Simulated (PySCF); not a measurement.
# Timings for CH3GaI2O: PBE, CCSD(T) and more

CH3GaI2O has 8 atoms, and is taken here as neutral and with spin multiplicity 1. A run at the CCSD(T)/def2-SVP level (127 basis functions) took 7.1 min in PySCF, on 2 threads of an Arm Neoverse V1. Every run below took under ten minutes.

Neighbour distances: Ga–I 2.46 to 2.47 Å, Ga–O 1.77 Å, C–O 1.41 Å, C–H 1.09 to 1.10 Å. Single points, computed with PySCF 2.14.0. Settings: density fitting; core potential. Hardware for each run: 2 threads of an Arm Neoverse V1.

| Method | Basis | Energy (hartree) | Correlation energy (hartree) | HOMO–LUMO gap (eV) | Dipole (D) | Wall time | Notes |
| --- | --- | --- | --- | --- | --- | --- | --- |
| PBE-D4 | def2-TZVPP (252 functions) | −2635.14242 | – | 3.91 | 1.04 | 50 s |  |
| SVWN5 | def2-TZVPP (252 functions) | −2630.85537 | – | 3.78 | 1.10 | 38 s |  |
| r²SCAN-D4 | def2-TZVPP (252 functions) | −2635.74954 | – | 4.43 | 1.08 | 1.7 min |  |
| B3LYP-D4 | def2-TZVPP (252 functions) | −2635.83964 | – | 5.34 | 1.06 | 47 s |  |
| PBE0-D4 | def2-TZVPP (252 functions) | −2635.23804 | – | 5.88 | 1.04 | 47 s |  |
| ωB97M-V | def2-TZVPP (252 functions) | −2635.40251 | – | 9.79 | 1.06 | 2.8 min |  |
| PBE-QIDH | def2-TZVPP (252 functions) | −2634.57622 | – | – | – | 50 s | 19 frozen orbitals |
| MP2 | def2-TZVPP (252 functions) | −2632.85320 | −1.61832 | – | – | 20 s | 19 frozen orbitals |
| CCSD(T) | def2-SVP (127 functions) | −2631.64098 | −0.81152 | – | – | 7.1 min | 19 frozen orbitals |

At the same numerical settings on the same kind of machine, r²SCAN-D4/def2-TZVPP took about 2.0 times as long as PBE-D4/def2-TZVPP, ωB97M-V/def2-TZVPP about 3.3 times and PBE-QIDH/def2-TZVPP about as long. No ratio to PBE-D4/def2-TZVPP is drawn for PBE0-D4/def2-TZVPP, MP2/def2-TZVPP or CCSD(T)/def2-SVP, because of different settings or possibly different loads on the hosts.

The CCSD(T)/def2-SVP run was launched with `python input.py`.

Times are wall-clock times, each measured once on a host shared with other jobs, which makes it rough. The results hold for the settings shown, and need not be converged.
